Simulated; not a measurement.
What PBE and RPA@PBE cost for Ru3

Ru3 has 3 atoms, and is taken here with a charge of +1 and with spin multiplicity 6, which need not be its ground state. A run at the RPA@PBE/def2-TZVP level (120 basis functions) finished in 12 s, on 4 threads of an Intel Xeon at 2.5 GHz, building on an earlier run.

Neighbour distances: Ru–Ru 2.26 to 2.44 Å. Single points, computed with an electronic-structure code. Settings: def2-TZVP (120 functions); unrestricted; no search from other starts; core potential; started from an earlier run. Hardware for each run: 4 threads of an Intel Xeon at 2.5 GHz.

Method     Energy (hartree)  Correlation energy (hartree)  Wall time  Notes
LDA        −283.90366        –                             9.5 s
PBE-D4     −284.47960        –                             14 s
r²SCAN-D4  −284.49724        –                             21 s
HF         −282.05294        –                             25 s
B3LYP-D4   −284.45405        –                             17 s
HSE06-D4   −284.31304        –                             15 s
ωB97X-V    −284.16684        –                             60 s
RPA@PBE    −283.79792        −2.01888                      12 s       no frozen orbitals

No ratio to PBE-D4 is drawn for the higher levels, because of a start from an earlier run. ⟨S²⟩ of the unrestricted determinant reaches 10.79, against 8.75 for a pure spin state.

The RPA@PBE run was launched with:
    dft run in.yaml --threads 4 --pin off --events-out ev --progress --plain --max-ram 3916MiB

Times are wall-clock times, each measured once on a shared host, where other jobs can slow it. The program was a development build of December 2026, and later builds may differ in speed. The results hold for the settings shown, and need not be converged.
